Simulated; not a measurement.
# CH4AlFSi at 6 levels of theory: results, times and hardware

CH4AlFSi (SMILES F[CH]1[AlH][SiH2]1) has 8 atoms, and is taken here as neutral and with spin multiplicity 1. A run at the CCSD(T)/def2-TZVPP level (202 basis functions) took 69 s, on 2 threads of an Arm Neoverse V2.

Neighbour distances include: Al–Si 2.37 Å, Si–C 1.91 Å, Al–C 1.95 Å, C–F 1.37 Å. Single points, computed with an electronic-structure code. Settings: def2-TZVPP (202 functions). Each run used 2 threads of an Arm Neoverse V2.

| Method | Energy (hartree) | Correlation energy (hartree) | HOMO–LUMO gap (eV) | Wall time | Notes |
| --- | --- | --- | --- | --- | --- |
| PBE-D4 | −671.84149 | – | – | 2.7 s |  |
| r²SCAN-D4 | −672.14953 | – | – | 6.0 s |  |
| B3LYP-D4 | −672.32319 | – | – | 3.4 s |  |
| PBE0-D4 | −671.89266 | – | 4.56 | 3.8 s |  |
| ωB97M-V | −672.17956 | – | – | 13 s |  |
| CCSD(T) | −671.14091 | −0.67408 | – | 69 s | 12 frozen orbitals |

On like hardware and at like settings, r²SCAN-D4 took about 2.2 times as long as PBE-D4, ωB97M-V about 4.6 times and CCSD(T) about 25 times.

The CCSD(T) run was launched with `dft run in.yaml --threads 2 --pin off --events-out ev --progress --plain --max-ram 4352MiB`.

Each time is the wall time of a single run on a host shared with other jobs, which makes it rough. The program was a development build of December 2026, and later builds may differ in speed. Unless noted, its times include a search for a lower state from other starts. The results hold for the settings shown, and need not be converged.
